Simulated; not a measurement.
C2H5BN: results and run times by method

C2H5BN has 9 atoms, and is taken here with a charge of −1 and with spin multiplicity 1. A run at the CCSD(T)/def2-TZVPPD level (233 basis functions) needed 9.2 min, on 2 threads of an Arm Neoverse V1. Every run below took under ten minutes.

Neighbour distances include: C–N 1.30 to 1.32 Å, B–N 1.56 Å, B–C 1.56 Å, C–H 1.08 to 1.09 Å. Single points, run with an electronic-structure code. Settings: def2-TZVPPD (233 functions). Each one ran with 2 threads of an Arm Neoverse V1.

Method     Energy (hartree)  Correlation energy (hartree)  HOMO–LUMO gap (eV)  Wall time  Notes
PBE-D4     −158.61672        –                             –                   2.9 s
r²SCAN-D4  −158.72235        –                             –                   5.5 s
B3LYP-D4   −158.84114        –                             –                   4.2 s
PBE0-D4    −158.62427        –                             3.35                3.8 s
ωB97M-V    −158.73747        –                             –                   12 s
CCSD(T)    −158.46076        −0.74008                      –                   9.2 min    4 frozen orbitals

At the same numerical settings on the same kind of machine, r²SCAN-D4 took about 1.9 times as long as PBE-D4, ωB97M-V about 4.2 times and CCSD(T) about 190 times. The highest filled level lies above zero in at least one run, where the extra charge is then held only by the finite basis.

The CCSD(T) run was launched with:
    dft run in.yaml --threads 2 --pin off --events-out ev --progress --plain --max-ram 4352MiB

Times are wall-clock times, each measured once on a host shared with other jobs, which makes it rough. The program was a development build of December 2026, and later builds may differ in speed. Unless noted, its times include a search for a lower state from other starts. Results belong to these settings; their convergence is not shown here.
